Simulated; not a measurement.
AsS at 10 levels of theory: results, times and hardware

AsS has 2 atoms, and is taken here as neutral and with spin multiplicity 6, which need not be its ground state. A run at the CCSD(T)/def2-QZVPP level (159 basis functions) took 2.8 min, on 1 thread of an Arm Neoverse V1.

Neighbour distances: As–S 2.26 Å. Single points, computed with an electronic-structure code. Settings: def2-QZVPP (159 functions). Each run used 1 thread of an Arm Neoverse V1.

Method   Energy (hartree)  Correlation energy (hartree)  Wall time  Notes
BLYP     −2633.94520       –                             15 s       unrestricted
PBE      −2633.38892       –                             15 s       unrestricted
B97M-V   −2633.36311       –                             60 s       unrestricted
r²SCAN   −2633.85600       –                             38 s       unrestricted
HF       −2631.63110       –                             22 s       unrestricted
B3LYP    −2633.94866       –                             16 s       unrestricted
PBE0     −2633.48491       –                             16 s       unrestricted
ωB97M-V  −2633.73958       –                             54 s       unrestricted
B2PLYP   −2633.35625       –                             23 s       19 frozen orbitals; unrestricted
CCSD(T)  −2631.89977       −0.27603                      2.8 min    19 frozen orbitals; restricted open-shell

No ratio to PBE is drawn for the higher levels, because of different settings or searches for a lower state.

The CCSD(T) run was launched with:
    dft run in.yaml --threads 1 --pin off --events-out ev --progress --plain --max-ram 2393MiB

Each time is the wall time of a single run on a shared host, where other jobs can slow it. The times of the program are those of a development build of December 2026. Unless noted, its times include a search for a lower state from other starts. Results belong to these settings; their convergence is not shown here.
